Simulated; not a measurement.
# C6H7ClO2: results and run times by method

C6H7ClO2 (SMILES COC1C=C(Cl)C(=O)C1) has 16 atoms, and is taken here as neutral and with spin multiplicity 1. A run at the r²SCAN-D4/def2-SVP level (165 basis functions) needed 2.6 s, on 4 threads of an Arm Neoverse V1.

Neighbour distances: C–Cl 1.70 Å, C–O 1.20 to 1.41 Å, C–C 1.33 to 1.54 Å, C–H 1.07 to 1.11 Å. Single points, run with an electronic-structure code. Hardware for each run: 4 threads of an Arm Neoverse V1.

| Method | Basis | Energy (hartree) | Wall time | Notes |
| --- | --- | --- | --- | --- |
| r²SCAN-D4 | def2-SVP (165 functions) | −842.79530 | 2.6 s | no search from other starts |
| HF | STO-3G (56 functions) | −830.73643 | 0.30 s |  |

No ratio is drawn from the two times, since the runs differ in settings.

The r²SCAN-D4/def2-SVP run was launched with `dft run input.yaml --threads 4 --pin off --max-ram 7830MiB --events-out events.jsonl --progress --plain --runs-dir runs`.

Times are wall-clock times, each measured once on a shared host, where other jobs can slow it. The times of the program are those of a development build of December 2026. Unless noted, its times include a search for a lower state from other starts. The results hold for the settings shown, and need not be converged.
